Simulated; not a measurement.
The cost of calculations on C2H3ClNSi

C2H3ClNSi (SMILES [C]#C[SiH](N)Cl) has 8 atoms, and is taken here as neutral and with spin multiplicity 2. A run at the CCSD(T)/def2-TZVPP level (219 basis functions) took 6.0 min, on 4 threads of an Arm Neoverse V1. Every run below took under ten minutes.

Neighbour distances include: Si–Cl 2.06 Å, Si–N 1.69 Å, Si–C 1.82 Å, C–C 1.21 Å. Single points, computed with an electronic-structure code. Settings: unrestricted. Each one ran with 4 threads of an Arm Neoverse V1.

Method     Basis                       Energy (hartree)  Correlation energy (hartree)  Dipole (D)  Wall time  Notes
LDA        def2-TZVPP (219 functions)  −878.63088        –                             –           4.9 s
BLYP-D4    def2-TZVPP (219 functions)  −882.42064        –                             –           13 s
B97M-V     def2-TZVPP (219 functions)  −882.25294        –                             –           25 s
r²SCAN-D4  def2-TZVPP (219 functions)  −882.32538        –                             2.09        15 s       also forces
HSE06-D4   def2-TZVPP (219 functions)  −882.00214        –                             –           11 s
PBE0-D4    def2-TZVPP (219 functions)  −882.02382        –                             –           10 s
ωB97X-V    def2-TZVPP (219 functions)  −882.29175        –                             –           40 s
B2PLYP     def2-TZVPP (219 functions)  −882.09576        –                             –           21 s       13 frozen orbitals
MP2        def2-QZVPP (401 functions)  −881.23329        −0.80806                      –           1.8 min    13 frozen orbitals
RPA@PBE    def2-TZVPP (219 functions)  −881.61201        −1.28534                      –           17 s       13 frozen orbitals
CCSD(T)    def2-TZVPP (219 functions)  −881.24524        −0.84764                      –           6.0 min    13 frozen orbitals

No ratio to LDA/def2-TZVPP is drawn for the higher levels, because of different settings or searches for a lower state. ⟨S²⟩ of the unrestricted determinant reaches 1.17, against 0.75 for a pure spin state.

The CCSD(T)/def2-TZVPP run was launched with:
    dft run in.yaml --threads 4 --pin off --events-out ev --progress --plain --max-ram 10444MiB

Times are wall-clock times, each measured once on a host shared with other jobs, which makes it rough. The program was a development build of December 2026, and later builds may differ in speed. Unless noted, its times include a search for a lower state from other starts. Results belong to these settings; their convergence is not shown here.
